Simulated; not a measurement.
# What PBE and r²SCAN cost for Rb3FeF6

The system is a crystal of composition Rb3FeF6. A run at the r²SCAN level (10 atoms, 4×4×4 k mesh) needed 71 s, on 1 thread of an Arm Neoverse V2.

Cell: 10 atoms, space group I4/mmm, edges of 6.647 Å, angles of 120.9°, 120.9° and 88.5°, 20.49 Å³ per atom. Single points with forces, stress and populations, run with an electronic-structure code. Settings: a 4×4×4 k mesh; spin-polarised. Hardware for each run: 1 thread of an Arm Neoverse V2.

| Method | Basis | Gap (eV) | Pressure (GPa) | Largest force (eV/Å) | Net moment (μB) | Wall time |
| --- | --- | --- | --- | --- | --- | --- |
| PBE | PAW, 420 eV | 1.17 | 0.4 | 0.111 | 5.00 | 29 s |
| r²SCAN | PAW, 500 eV | 2.36 | −1.9 | – | 5.00 | 71 s |

No cost ratio is given, since the runs differ in settings.

The r²SCAN run was launched with `dft run input.yaml --threads 1 --pin off --max-ram 3072MiB --backend cpu --events-out ev --progress --plain --runs-dir out`.

Times are wall-clock times, each measured once on a host shared with other jobs, which makes it rough. The program was a development build of December 2026, and later builds may differ in speed. Gaps are read on the k mesh, which can miss the band edges. Some runs may not have reached the lowest state. Results belong to these settings; their convergence is not shown here.
